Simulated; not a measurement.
# Timings for B2H4Se: PBE, CCSD(T) and more

B2H4Se (SMILES BB[SeH]) has 7 atoms, and is taken here as neutral and with spin multiplicity 1. A run at the CCSD(T)/def2-TZVPP level (166 basis functions) finished in 28 s, on 2 threads of an Intel Xeon Platinum 8259CL (Cascade Lake). Every run below took under a minute.

Neighbour distances: B–Se 1.91 Å, B–B 1.64 Å, Se–H 1.47 Å, B–H 1.20 Å. Single points, run with an electronic-structure code. Settings: def2-TZVPP (166 functions). Each run used 2 threads of an Intel Xeon Platinum 8259CL (Cascade Lake).

| Method | Energy (hartree) | Correlation energy (hartree) | HOMO–LUMO gap (eV) | Wall time | Notes |
| --- | --- | --- | --- | --- | --- |
| PBE-D4 | −2453.19482 | – | – | 1.6 s |  |
| r²SCAN-D4 | −2453.59852 | – | – | 2.6 s |  |
| B3LYP-D4 | −2453.70634 | – | – | 2.3 s |  |
| PBE0-D4 | −2453.28896 | – | 5.85 | 2.4 s |  |
| ωB97M-V | −2453.47239 | – | – | 6.5 s |  |
| CCSD(T) | −2452.06908 | −0.52943 | – | 28 s | 11 frozen orbitals |

On like hardware and at like settings, r²SCAN-D4 took about 1.6 times as long as PBE-D4, ωB97M-V about 3.9 times and CCSD(T) about 17 times.

The CCSD(T) run was launched with `dft run in.yaml --threads 2 --pin off --events-out ev --progress --plain --max-ram 4352MiB`.

Times are wall-clock times, each measured once on a shared host, where other jobs can slow it. The times of the program are those of a development build of December 2026. Unless noted, its times include a search for a lower state from other starts. The results hold for the settings shown, and need not be converged.
